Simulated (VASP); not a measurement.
# Timings for CmZn: PBE and r²SCAN

The system is a crystal of composition CmZn. A run at the r²SCAN level (2 atoms, 10×10×10 k mesh) finished in 15 min in VASP, with 1 MPI rank on an AMD EPYC (Zen 5).

Cell: 2 atoms, space group Pm-3m, edges of 3.597 Å, angles of 90°, 23.27 Å³ per atom. Single points with fields on a grid, computed with VASP 6.6.1. Settings: a 10×10×10 k mesh.

| Method | Basis | Gap (eV) | Pressure (GPa) | Net moment (μB) | Wall time | Hardware | Notes |
| --- | --- | --- | --- | --- | --- | --- | --- |
| PBE | PAW (Cm, Zn), 500 eV | none | −7.4 | – | 52 s | 1 MPI rank, Intel Xeon | no spin polarisation |
| r²SCAN | PAW (Cm, Zn), 800 eV | none | −0.6 | 7.64 | 15 min | 1 MPI rank, AMD EPYC (Zen 5) | spin-polarised; also populations |

No ratio is drawn from the two times, since the runs differ in hardware and settings. The time of r²SCAN includes a first step with PBE, which took 3.4 min.

Each step of the r²SCAN run was launched with `mpirun -np 1 vasp_std > vasp.out`.

Each time is the wall time of a single run on a host shared with other jobs, which makes it rough. Some runs may not have reached the lowest state. The results hold for the settings shown, and need not be converged.
